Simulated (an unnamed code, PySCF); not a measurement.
# The cost of calculations on C5H5ClNP

C5H5ClNP (SMILES Cc1cpc(Cl)cn1) has 13 atoms, and is taken here as neutral and with spin multiplicity 1. A run at the CCSD(T)/def2-SVP level (145 basis functions) finished in 30 s in the unnamed code, on 4 threads of an Arm Neoverse V1.

Neighbour distances include: C–Cl 1.73 Å, C–P 1.73 to 1.74 Å, C–N 1.33 Å, C–C 1.39 to 1.50 Å. Single points, computed with the unnamed code. Hardware for each run: 4 threads of an Arm Neoverse V1.

| Method | Basis | Energy (hartree) | Correlation energy (hartree) | Wall time | Notes |
| --- | --- | --- | --- | --- | --- |
| MP2 | def2-TZVPP (340 functions) | −1048.35429 | −1.33035 | 13 s | 16 frozen orbitals |
| CCSD(T) | def2-SVP (145 functions) | −1047.63887 | −1.16655 | 30 s | 16 frozen orbitals |

No ratio is drawn from the two times, since the runs differ in settings.

Another geometry was used too. Neighbour distances include: C–Cl 1.73 Å, C–P 1.73 to 1.75 Å, C–N 1.32 to 1.33 Å, C–C 1.38 to 1.50 Å. NMR calculation with field gradients, computed with PySCF 2.14.0 (with in-house routines). Settings: pcSseg-1 (175 functions); density fitting; PBE0. Result: mean C shielding 50.8 ppm, mean H shielding 26.42 ppm, HOMO–LUMO gap 5.19 eV.

Neighbour distances include: C–Cl 1.73 Å, C–P 1.73 to 1.75 Å, C–N 1.32 to 1.33 Å, C–C 1.38 to 1.50 Å. Single point, run with the unnamed code. Settings: def2-SVP (145 functions); no search from other starts. r²SCAN-D4 took 2.2 s on 4 threads of an Arm Neoverse V1. Result: energy −1049.20260 hartree.

The CCSD(T)/def2-SVP run was launched with `dft run input.yaml --threads 4 --pin off --max-ram 7830MiB --events-out events.jsonl --progress --plain --runs-dir runs`.

Times are wall-clock times, each measured once on a host shared with other jobs, which makes it rough. The times of the unnamed code are those of a development build of December 2026. Unless noted, its times include a search for a lower state from other starts. Results belong to these settings; their convergence is not shown here.
